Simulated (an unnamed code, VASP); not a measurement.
# What r²SCAN cost for GdLaO2Cl2

The system is a periodic cell of composition GdLaO2Cl2. A relaxation of the atoms at the r²SCAN level (24 atoms, 2×2×2 k mesh) finished in 2.8 min in the unnamed code, on 8 threads of an Intel Xeon Platinum 8488C (Sapphire Rapids).

Starting cell: 24 atoms, space group P1, edges of 8.057, 8.057 and 8.915 Å, angles of 116.9°, 116.9° and 90°, 18.55 Å³ per atom. Relaxation of the atoms, run with the unnamed code. Further output: populations. Settings: plane waves to 500 eV with PAW; a 2×2×2 k mesh; spin-polarised. r²SCAN took 2.8 min on 8 threads of an Intel Xeon Platinum 8488C (Sapphire Rapids). Result: gap 4.35 eV, net moment 28.00 μB.

Another cell: 24 atoms, space group P4mm, edges of 7.986, 7.986 and 8.798 Å, angles of 117°, 117° and 90°, 17.93 Å³ per atom. Single point with forces, stress and populations, computed with VASP 6.6.1. Settings: plane waves to 600 eV with PAW (Cl, Gd, La, O); a 2×2×2 k mesh; spin-polarised; PBEsol+U (U = 3 eV on Gd). Result: gap 3.96 eV, pressure 0.0 GPa, largest force 0.040 eV/Å, net moment 28.00 μB.

The r²SCAN run was launched with `dft run input.yaml --threads 8 --pin off --max-ram 14336MiB --backend cpu --events-out ev --progress --plain --runs-dir out`.

Times are wall-clock times, each measured once on a host shared with other jobs, which makes it rough. The times of the unnamed code are those of a development build of December 2026. Gaps are read on the k mesh, which can miss the band edges. Some runs may not have reached the lowest state. The results hold for the settings shown, and need not be converged.
